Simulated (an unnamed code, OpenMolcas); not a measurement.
Timings for AgHO: PBE, CCSD(T) and more

AgHO has 3 atoms, and is taken here as neutral and with spin multiplicity 1. A run at the CCSD(T)/def2-TZVPPD level (113 basis functions) needed 5.5 s in the unnamed code, on 2 threads of an Arm Neoverse V1.

Neighbour distances: Ag–O 2.01 Å, O–H 0.96 Å. Single points, run with the unnamed code. Settings: core potential. Hardware for each run: 2 threads of an Arm Neoverse V1.

Method     Basis                        Energy (hartree)  Correlation energy (hartree)  HOMO–LUMO gap (eV)  Wall time  Notes
PBE-D4     def2-TZVPPD (113 functions)  −222.76477        –                             –                   0.90 s
revPBE-D4  def2-TZVPPD (113 functions)  −222.86984        –                             –                   0.80 s
B97M-V     def2-TZVPPD (113 functions)  −222.79159        –                             –                   3.6 s
r²SCAN-D4  def2-TZVPPD (113 functions)  −222.83707        –                             –                   1.8 s
HSE06-D4   def2-TZVPPD (113 functions)  −222.73405        –                             –                   1.2 s
PBE0-D4    def2-TZVPPD (113 functions)  −222.73821        –                             4.11                1.1 s
ωB97M-V    def2-TZVPPD (113 functions)  −222.73516        –                             –                   3.9 s
B2PLYP     def2-TZVPPD (113 functions)  −222.69536        –                             –                   1.9 s      1 frozen orbital
MP2        def2-QZVPPD (187 functions)  −222.59909        −1.02777                      –                   2.7 s      1 frozen orbital
CCSD(T)    def2-TZVPPD (113 functions)  −222.49024        −0.92433                      –                   5.5 s      1 frozen orbital

With matching settings and hardware, ωB97M-V/def2-TZVPPD took about 1.1 times as long as B97M-V/def2-TZVPPD, B2PLYP/def2-TZVPPD about 0.51 times and CCSD(T)/def2-TZVPPD about 1.5 times. A ratio under one can come from fewer iterations or a quieter host. No ratio to B97M-V/def2-TZVPPD is drawn for MP2/def2-QZVPPD, since the runs differ in settings.

Another geometry was used too. Neighbour distances: Ag–O 2.00 Å, O–H 0.96 Å. Single points, computed with OpenMolcas 26.06. Settings: def2-SVP (50 functions); core potential. Each one ran with 1 thread of an Arm Neoverse V2.

Method  Energy (hartree)  Correlation energy (hartree)  HOMO–LUMO gap (eV)  Dipole (D)  Notes
PBE     −222.62180        –                             1.66                3.00        also forces
HF      −221.42868        –                             9.62                5.60        also forces
PBE0    −222.59787        –                             3.89                3.85        also forces
MP2     −221.95944        −0.53076                      –                   –           1 frozen orbital

On like hardware and at like settings, PBE0 took about as long as PBE. No ratio to PBE is drawn for MP2, since the runs differ in settings.

The CCSD(T)/def2-TZVPPD run was launched with:
    dft run in.yaml --threads 2 --pin off --events-out ev --progress --plain --max-ram 5222MiB

Times are wall-clock times, each measured once on a host shared with other jobs, which makes it rough. The times of the unnamed code are those of a development build of December 2026. Unless noted, its times include a search for a lower state from other starts. Results belong to these settings; their convergence is not shown here.
